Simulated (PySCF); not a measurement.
# The cost of calculations on C7H14Ge

C7H14Ge (SMILES C=C(C)[CH]1CC[CH2][GeH2]1) has 22 atoms, and is taken here as neutral and with spin multiplicity 1. An NMR calculation at the PBE0/pcSseg-1 level (230 basis functions) took 2.0 min in PySCF, on 1 thread of an Arm Neoverse N1. Every run below took under five minutes.

Neighbour distances: Ge–C 1.97 to 1.99 Å, C–C 1.34 to 1.54 Å, Ge–H 1.54 Å, C–H 1.09 to 1.10 Å. NMR calculations, run with PySCF 2.14.0 (with in-house routines). Settings: pcSseg-1 (230 functions); density fitting. Hardware for each run: 1 thread of an Arm Neoverse N1.

| Method | Mean C shielding (ppm) | Mean H shielding (ppm) | HOMO–LUMO gap (eV) | Wall time | Notes |
| --- | --- | --- | --- | --- | --- |
| PBE0 | 125.4 | 28.85 | 7.00 | 2.0 min | also field gradients and fields on a grid |
| ωB97X-D | 126.0 | 29.01 | 10.56 | 2.0 min |  |

No ratio is drawn from the two times, since the runs differ in settings.

Each time is the wall time of a single run on a host shared with other jobs, which makes it rough. The results hold for the settings shown, and need not be converged.
